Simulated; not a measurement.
# C5H15N3Sn at 3 levels of theory: results, times and hardware

C5H15N3Sn has 24 atoms, and is taken here with a charge of +1 and with spin multiplicity 2. A run at the PBE0-D4/def2-TZVP level (388 basis functions) needed 2.8 min, on 4 threads of an Intel Xeon Platinum 8259CL (Cascade Lake). Every run below took under five minutes.

Neighbour distances include: Sn–N 2.06 to 2.07 Å, Sn–C 2.14 Å, C–N 1.45 to 1.46 Å, C–C 1.35 Å. Single points, run with an electronic-structure code. Settings: def2-TZVP (388 functions); unrestricted; no search from other starts; core potential. Each one ran with 4 threads of an Intel Xeon Platinum 8259CL (Cascade Lake).

| Method | Energy (hartree) | Wall time | Notes |
| --- | --- | --- | --- |
| PBE-D4 | −577.48287 | 14 s | started from an earlier run |
| LC-ωPBE | −577.71046 | 27 s | started from an earlier run |
| PBE0-D4 | −577.50730 | 2.8 min |  |

No ratio to PBE-D4 is drawn for LC-ωPBE or PBE0-D4, because of different settings or a start from an earlier run.

The PBE0-D4 run was launched with `dft run in.yaml --threads 4 --pin off --events-out ev --progress --plain --max-ram 6963MiB`.

Each time is the wall time of a single run on a host shared with other jobs, which makes it rough. The times of the program are those of a development build of December 2026. Results belong to these settings; their convergence is not shown here.
